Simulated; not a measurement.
# How long does r²SCAN take for C4H11BSSi?

C4H11BSSi (SMILES C=C1CC[BH2-][S+]1[SiH3]) has 18 atoms, and is taken here as neutral and with spin multiplicity 1. A run at the r²SCAN-D4/def2-SVP level (161 basis functions) took 2.9 s, on 4 threads of an Arm Neoverse V1. Every run below took under ten seconds.

Neighbour distances include: Si–S 2.19 Å, C–S 1.80 Å, B–S 2.04 Å, C–C 1.32 to 1.53 Å. Single points, run with an electronic-structure code. Each run used 4 threads of an Arm Neoverse V1.

| Method | Basis | Energy (hartree) | Wall time | Notes |
| --- | --- | --- | --- | --- |
| r²SCAN-D4 | def2-SVP (161 functions) | −871.04304 | 2.9 s | no search from other starts |
| HF | STO-3G (54 functions) | −859.19794 | 0.26 s |  |

No ratio is drawn from the two times, since the runs differ in settings.

The r²SCAN-D4/def2-SVP run was launched with `dft run input.yaml --threads 4 --pin off --max-ram 7830MiB --events-out events.jsonl --progress --plain --runs-dir runs`.

Times are wall-clock times, each measured once on a shared host, where other jobs can slow it. The program was a development build of December 2026, and later builds may differ in speed. Unless noted, its times include a search for a lower state from other starts. The results hold for the settings shown, and need not be converged.
